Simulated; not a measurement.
Timings for CH2NS: PBE, CCSD(T) and more

CH2NS has 5 atoms, and is taken here as neutral and with spin multiplicity 2. A run at the CCSD(T)/def2-TZVPP level (132 basis functions) took 35 s, on 2 threads of an Intel Xeon Platinum 8488C (Sapphire Rapids). Every run below took under a minute.

Neighbour distances: C–N 1.16 Å, S–H 1.34 Å. No bond of normal length joins CN and H2S, which come within 2.33 Å. Single points, computed with an electronic-structure code. Settings: def2-TZVPP (132 functions); unrestricted. Hardware for each run: 2 threads of an Intel Xeon Platinum 8488C (Sapphire Rapids).

Method     Energy (hartree)  Correlation energy (hartree)  Wall time  Notes
PBE-D4     −491.90131        –                             1.8 s
r²SCAN-D4  −492.09930        –                             3.1 s
B3LYP-D4   −492.20541        –                             2.5 s
PBE0-D4    −491.92573        –                             2.1 s
ωB97M-V    −492.11999        –                             6.0 s
CCSD(T)    −491.51532        −0.57035                      35 s       7 frozen orbitals

No ratio to PBE-D4 is drawn for the higher levels, because of different settings or searches for a lower state. ⟨S²⟩ of the unrestricted determinant reaches 0.95, against 0.75 for a pure spin state.

The CCSD(T) run was launched with:
    dft run in.yaml --threads 2 --pin off --events-out ev --progress --plain --max-ram 4352MiB

Each time is the wall time of a single run on a shared host, where other jobs can slow it. The times of the program are those of a development build of December 2026. Unless noted, its times include a search for a lower state from other starts. The results hold for the settings shown, and need not be converged.
